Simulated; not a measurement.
# CuSi47C47 at 3 levels of theory: results, times and hardware

The system is a supercell of composition CuSi47C47 with a charge of −1 per cell. A run at the HSE06 level (95 atoms, 1×1×1 shifted k mesh) finished in 4.0 min, on 8 threads of an Arm Neoverse V2, building on an earlier run.

Cell: 95 atoms, edges of 10.718, 10.718 and 10.129 Å, angles of 90°, 90° and 120°, 10.61 Å³ per atom. Single points with forces, run with an electronic-structure code. Settings: no spin polarisation. Each one ran with 8 threads of an Arm Neoverse V2.
- PBE (plane waves to 420 eV with PAW (an earlier set); 2×2×2 shifted mesh; started from an earlier run; also populations and analysis of states): 53 s; gap 1.80 eV, largest force 0.048 eV/Å
- r²SCAN (plane waves to 500 eV with PAW (an earlier set); 1×1×1 shifted mesh): 26 s; gap 2.01 eV, largest force 0.164 eV/Å
- HSE06 (plane waves to 420 eV with PAW (an earlier set); 1×1×1 shifted mesh; started from an earlier run; also populations and analysis of states): 4.0 min; gap 2.51 eV, largest force 0.312 eV/Å

No ratio to PBE is drawn for r²SCAN or HSE06, since the runs differ in settings.

The HSE06 run was launched with `dft run input.yaml --threads 8 --pin off --max-ram 18841MiB --backend cpu --events-out ev --progress --plain --runs-dir out`.

Each time is the wall time of a single run on a host shared with other jobs, which makes it rough. The times of the program are those of a development build of December 2026. Gaps lie between the cell's highest filled and lowest empty level on the k mesh. The results hold for the settings shown, and need not be converged.
